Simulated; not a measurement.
# What PBE and CCSD(T) cost for AlBSiH3F

AlBSiH3F has 7 atoms, and is taken here as neutral and with spin multiplicity 1. A run at the CCSD(T)/def2-TZVPP level (188 basis functions) needed 16 s, on 2 threads of an Intel Xeon 6975P-C (Granite Rapids).

Neighbour distances include: Al–Si 2.42 Å, Si–F 1.59 Å, B–Si 1.83 Å, Al–B 2.01 Å. Single points, run with an electronic-structure code. Settings: def2-TZVPP (188 functions). Each one ran with 2 threads of an Intel Xeon 6975P-C (Granite Rapids).

| Method | Energy (hartree) | Correlation energy (hartree) | HOMO–LUMO gap (eV) | Wall time | Notes |
| --- | --- | --- | --- | --- | --- |
| PBE-D4 | −658.05744 | – | – | 1.2 s |  |
| r²SCAN-D4 | −658.36405 | – | – | 2.0 s |  |
| B3LYP-D4 | −658.52694 | – | – | 1.6 s |  |
| PBE0-D4 | −658.10870 | – | 4.77 | 1.8 s |  |
| ωB97M-V | −658.39212 | – | – | 5.5 s |  |
| CCSD(T) | −657.36572 | −0.61133 | – | 16 s | 12 frozen orbitals |

On like hardware and at like settings, r²SCAN-D4 took about 1.7 times as long as PBE-D4, ωB97M-V about 4.6 times and CCSD(T) about 13 times.

The CCSD(T) run was launched with `dft run in.yaml --threads 2 --pin off --events-out ev --progress --plain --max-ram 4352MiB`.

Times are wall-clock times, each measured once on a shared host, where other jobs can slow it. The times of the program are those of a development build of December 2026. Unless noted, its times include a search for a lower state from other starts. The results hold for the settings shown, and need not be converged.
